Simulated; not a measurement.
# CHKO: results and run times by method

CHKO (SMILES [CH+]1[O][K-]1) has 4 atoms, and is taken here as neutral and with spin multiplicity 1. A run at the CCSD(T)/def2-TZVPP level (109 basis functions) took 17 s, on 1 thread of an Intel Xeon at 2.5 GHz (Skylake/Cascade Lake).

Neighbour distances: K–O 2.49 Å, K–C 2.57 Å, C–O 1.24 Å, C–H 1.14 Å. Single points, run with an electronic-structure code. Each one ran with 1 thread of an Intel Xeon at 2.5 GHz (Skylake/Cascade Lake).

| Method | Basis | Energy (hartree) | Correlation energy (hartree) | HOMO–LUMO gap (eV) | Dipole (D) | Wall time | Notes |
| --- | --- | --- | --- | --- | --- | --- | --- |
| PBE0 | def2-TZVPD (122 functions) | −713.55826 | – | 2.43 | 7.72 | 8.4 s | also forces |
| CCSD(T) | def2-TZVPP (109 functions) | −713.06222 | −0.59271 | – | – | 17 s | 7 frozen orbitals |

No cost ratio is given, since the runs differ in settings.

Another geometry was used too. Neighbour distances: K–O 2.13 Å, K–C 2.51 Å, C–O 1.24 Å, C–H 1.14 Å. Single point, run with an electronic-structure code. Settings: def2-SVP (57 functions); no search from other starts. r²SCAN-D4 took 2.6 s on 1 thread of an Intel Xeon at 2.5 GHz (Skylake/Cascade Lake). Result: energy −713.53219 hartree.

The CCSD(T)/def2-TZVPP run was launched with `dft run input.yaml --threads 1 --pin off --max-ram 2610MiB --events-out events.jsonl --progress --plain --runs-dir runs`.

Each time is the wall time of a single run on a host shared with other jobs, which makes it rough. The program was a development build of December 2026, and later builds may differ in speed. Unless noted, its times include a search for a lower state from other starts. The results hold for the settings shown, and need not be converged.
